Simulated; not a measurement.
# What r²SCAN and CCSD(T) cost for C3HFNa

C3HFNa has 6 atoms, and is taken here as neutral and with spin multiplicity 2. A run at the CCSD(T)/def2-SVP level (76 basis functions) needed 12 s, on 2 threads of an Arm Neoverse V2. Every run below took under a minute.

Neighbour distances include: Na–F 2.19 Å, Na–C 2.23 Å, C–F 1.52 Å, C–C 1.23 to 1.37 Å. Single points, run with an electronic-structure code. Settings: unrestricted. Hardware for each run: 2 threads of an Arm Neoverse V2.

| Method | Basis | Energy (hartree) | Correlation energy (hartree) | Wall time | Notes |
| --- | --- | --- | --- | --- | --- |
| MP2 | def2-TZVPP (170 functions) | −376.27314 | −0.83837 | 3.9 s | 5 frozen orbitals |
| CCSD(T) | def2-SVP (76 functions) | −375.70725 | −0.58646 | 12 s | 5 frozen orbitals |

No cost ratio is given, since the runs differ in settings. ⟨S²⟩ of the unrestricted determinant reaches 0.96, against 0.75 for a pure spin state.

Another geometry was used too. Neighbour distances include: Na–F 1.97 Å, Na–C 2.17 Å, C–F 1.47 Å, C–C 1.22 to 1.35 Å. Single point, run with an electronic-structure code. Settings: def2-SVP (76 functions); unrestricted; no search from other starts. r²SCAN-D4 took 2.3 s on 2 threads of an Arm Neoverse V2. Result: energy −376.54648 hartree.

The CCSD(T)/def2-SVP run was launched with `dft run input.yaml --threads 2 --pin off --max-ram 4350MiB --events-out events.jsonl --progress --plain --runs-dir runs`.

Each time is the wall time of a single run on a shared host, where other jobs can slow it. The times of the program are those of a development build of December 2026. Unless noted, its times include a search for a lower state from other starts. Results belong to these settings; their convergence is not shown here.
